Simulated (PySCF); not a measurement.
# C7H7Si at 2 levels of theory: results, times and hardware

C7H7Si (SMILES C#CC=CC[SiH-]C#C) has 15 atoms, and is taken here with a charge of −1 and with spin multiplicity 1. A TDDFT calculation at the PBE0/def2-SVPD level (220 basis functions) took 39 s in PySCF, on 1 thread of an Arm Neoverse V2. Every run below took under a minute.

Neighbour distances: Si–C 1.86 to 1.97 Å, C–C 1.21 to 1.44 Å, Si–H 1.49 Å, C–H 1.05 to 1.09 Å. TDDFT calculations with polarisability, run with PySCF 2.14.0 (with in-house routines). Settings: def2-SVPD (220 functions); density fitting. Each one ran with 1 thread of an Arm Neoverse V2.

| Method | Lowest singlet excitation (eV) | HOMO–LUMO gap (eV) | Wall time | Notes |
| --- | --- | --- | --- | --- |
| OLYP | 2.79 | 2.27 | 25 s | 3 singlets; Tamm–Dancoff; continuum solvent, tetrahydrofuran |
| PBE0 | 2.93 | 3.49 | 39 s | 6 singlets and 2 triplets |

No cost ratio is given, since the runs differ in settings.

Times are wall-clock times, each measured once on a shared host, where other jobs can slow it. Results belong to these settings; their convergence is not shown here.
